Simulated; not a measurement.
# What HF and r²SCAN cost for AlSi2H2F2

AlSi2H2F2 (SMILES [F][AlH-]1[SiH+][Si]1F) has 7 atoms, and is taken here as neutral and with spin multiplicity 2. A run at the r²SCAN-D4/def2-SVP level (92 basis functions) finished in 4.5 s, on 2 threads of an Intel Xeon Platinum 8259CL (Cascade Lake). Every run below took under ten seconds.

Neighbour distances include: Si–Si 2.31 Å, Al–Si 2.46 to 2.48 Å, Si–F 1.67 Å, Al–F 1.66 Å. Single points, run with an electronic-structure code. Settings: unrestricted. Each run used 2 threads of an Intel Xeon Platinum 8259CL (Cascade Lake).

| Method | Basis | Energy (hartree) | Wall time | Notes |
| --- | --- | --- | --- | --- |
| r²SCAN-D4 | def2-SVP (92 functions) | −1021.75349 | 4.5 s | no search from other starts |
| HF | STO-3G (39 functions) | −1007.36315 | 1.7 s |  |

No ratio is drawn from the two times, since the runs differ in settings. ⟨S²⟩ of the unrestricted determinant reaches 0.96, against 0.75 for a pure spin state.

The r²SCAN-D4/def2-SVP run was launched with `dft run input.yaml --threads 2 --pin off --max-ram 4350MiB --events-out events.jsonl --progress --plain --runs-dir runs`.

Times are wall-clock times, each measured once on a shared host, where other jobs can slow it. The times of the program are those of a development build of December 2026. Unless noted, its times include a search for a lower state from other starts. The results hold for the settings shown, and need not be converged.
